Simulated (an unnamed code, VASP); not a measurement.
# Mn3Fe2Si3: results and run times by method

The system is a crystal of composition Mn3Fe2Si3. A relaxation at fixed volume at the r²SCAN level (16 atoms, 6×6×8 k mesh) needed 3.8 min in the unnamed code, on 8 threads of an Intel Xeon Platinum 8488C (Sapphire Rapids).

Starting cell: 16 atoms, space group P6_3/mcm, edges of 6.860, 6.860 and 4.693 Å, angles of 90°, 90° and 120°, 11.95 Å³ per atom. Relaxation at fixed volume, run with the unnamed code. Further output: populations. Settings: plane waves to 500 eV with PAW; a 6×6×8 k mesh; spin-polarised. r²SCAN took 3.8 min on 8 threads of an Intel Xeon Platinum 8488C (Sapphire Rapids). Result: no gap, net moment 25.65 μB.

The cell is the same as at the start above. Single point with forces, stress and populations, run with VASP 6.6.1. Settings: plane waves to 600 eV with PAW (Fe, Mn_pv, Si); a 4×4×4 k mesh; spin-polarised; PBE. Result: no gap, pressure 0.3 GPa, largest force 0.027 eV/Å, net moment 21.53 μB.

The r²SCAN run was launched with `dft run input.yaml --threads 8 --pin off --max-ram 22528MiB --backend cpu --events-out ev --progress --plain --runs-dir out`.

Each time is the wall time of a single run on a shared host, where other jobs can slow it. The unnamed code was a development build of December 2026, and later builds may differ in speed. With spin, its times can include a search for a lower state. The results hold for the settings shown, and need not be converged.
